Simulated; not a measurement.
# CdH12O6: results and run times by method

CdH12O6 has 19 atoms, and is taken here with a charge of +2 and with spin multiplicity 1. A geometry optimisation at the PBE0-D4/def2-TZVP level (298 basis functions) finished in 2.8 min, on 4 threads of an Intel Xeon at 2.5 GHz (Skylake/Cascade Lake).

Neighbour distances at the start: Cd–O 2.31 Å, O–H 0.98 Å. Geometry optimisations, computed with an electronic-structure code. Settings: core potential.

| Method | Basis | Energy (hartree) | Wall time | Hardware |
| --- | --- | --- | --- | --- |
| LDA | def2-SVP (175 functions) | −621.84945 | 39 s | 4 threads, Intel Xeon Platinum 8488C (Sapphire Rapids) |
| HF | def2-SVP (175 functions) | −622.24646 | 30 s | 4 threads, Intel Xeon Platinum 8488C (Sapphire Rapids) |
| PBE0-D4 | def2-TZVP (298 functions) | −625.57567 | 2.8 min | 4 threads, Intel Xeon at 2.5 GHz (Skylake/Cascade Lake) |

No ratio to LDA/def2-SVP is drawn for PBE0-D4/def2-TZVP, since the runs differ in hardware and settings.

The PBE0-D4/def2-TZVP run was launched with `dft run input.yaml --threads 4 --pin off --max-ram 10240MiB --backend cpu --events-out ev --progress --plain --runs-dir out`.

Each time is the wall time of a single run on a shared host, where other jobs can slow it. The times of the program are those of a development build of December 2026. Unless noted, its times include a search for a lower state from other starts. Results belong to these settings; their convergence is not shown here.
